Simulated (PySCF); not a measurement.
# What KT3 and PBE0 cost for C3LiN

C3LiN (SMILES [Li][C]#CC#N) has 5 atoms, and is taken here as neutral and with spin multiplicity 1. An NMR calculation at the PBE0/pcSseg-2 level (165 basis functions) needed 15 s in PySCF, on 1 thread of an Arm Neoverse N1. Every run below took under a minute.

Neighbour distances: C–N 1.16 Å, C–C 1.23 to 1.37 Å, Li–C 1.91 Å. NMR calculations, computed with PySCF 2.14.0 (with in-house routines). Settings: pcSseg-2 (165 functions); density fitting. Each run used 1 thread of an Arm Neoverse N1.

| Method | Mean C shielding (ppm) | HOMO–LUMO gap (eV) | Wall time | Notes |
| --- | --- | --- | --- | --- |
| KT3 | 85.2 | 3.60 | 17 s |  |
| B97-2 | 75.5 | 5.34 | 12 s |  |
| PBE0 | 72.8 | 5.64 | 15 s | also field gradients |
| ωB97X-D | 72.0 | 8.45 | 15 s |  |

On like hardware and at like settings, ωB97X-D took about as long as KT3. No ratio to KT3 is drawn for PBE0, since the runs differ in settings.

Times are wall-clock times, each measured once on a shared host, where other jobs can slow it. Results belong to these settings; their convergence is not shown here.
